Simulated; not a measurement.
# The cost of calculations on Ag2H

Ag2H has 3 atoms, and is taken here as neutral and with spin multiplicity 2. A run at the CCSD(T)/def2-TZVPP level (126 basis functions) took 44 s, on 4 threads of an Arm Neoverse V2, building on an earlier run. Every run below took under a minute.

Neighbour distances: Ag–Ag 2.97 Å, Ag–H 1.70 Å. Single points, computed with an electronic-structure code. Settings: unrestricted; core potential; started from an earlier run. Each one ran with 4 threads of an Arm Neoverse V2.

| Method | Basis | Energy (hartree) | Correlation energy (hartree) | Dipole (D) | Wall time | Notes |
| --- | --- | --- | --- | --- | --- | --- |
| PBE-D4 | def2-TZVP (86 functions) | −294.58941 | – | – | 0.95 s | no search from other starts |
| revPBE-D4 | def2-TZVP (86 functions) | −294.68831 | – | – | 1.1 s | no search from other starts |
| r²SCAN-D4 | def2-TZVP (86 functions) | −294.65674 | – | 0.98 | 2.8 s | no search from other starts; also forces |
| HF | def2-TZVP (86 functions) | −292.77128 | – | – | 0.90 s | no search from other starts |
| B3LYP-D4 | def2-TZVP (86 functions) | −294.67350 | – | – | 1.3 s | no search from other starts |
| CAM-B3LYP-D4 | def2-TZVP (86 functions) | −294.48363 | – | – | 1.6 s | no search from other starts |
| PBE0-D4 | def2-TZVP (86 functions) | −294.54396 | – | – | 1.6 s |  |
| PBE-QIDH | def2-TZVP (86 functions) | −294.27887 | – | – | 2.2 s | no frozen orbitals; no search from other starts |
| MP2 | def2-TZVP (86 functions) | −293.74431 | −0.97304 | – | 0.90 s | no frozen orbitals; no search from other starts |
| RPA@PBE | def2-TZVP (86 functions) | −294.01549 | −1.29103 | – | 1.8 s | no frozen orbitals; no search from other starts |
| CCSD(T) | def2-TZVPD (89 functions) | −293.72088 | −0.94947 | – | 14 s | no frozen orbitals; no search from other starts |
| CCSD(T) | def2-TZVPP (126 functions) | −294.12417 | −1.35156 | – | 44 s | no frozen orbitals; no search from other starts |

No ratio to PBE-D4/def2-TZVP is drawn for the higher levels, because of different settings or a start from an earlier run. The T1 diagnostic reaches 0.048, so coupled cluster is less dependable here than usual.

The CCSD(T)/def2-TZVPP run was launched with `dft run in.yaml --threads 4 --pin off --events-out ev --progress --plain --max-ram 3916MiB`.

Each time is the wall time of a single run on a host shared with other jobs, which makes it rough. The program was a development build of December 2026, and later builds may differ in speed. Unless noted, its times include a search for a lower state from other starts. The results hold for the settings shown, and need not be converged.
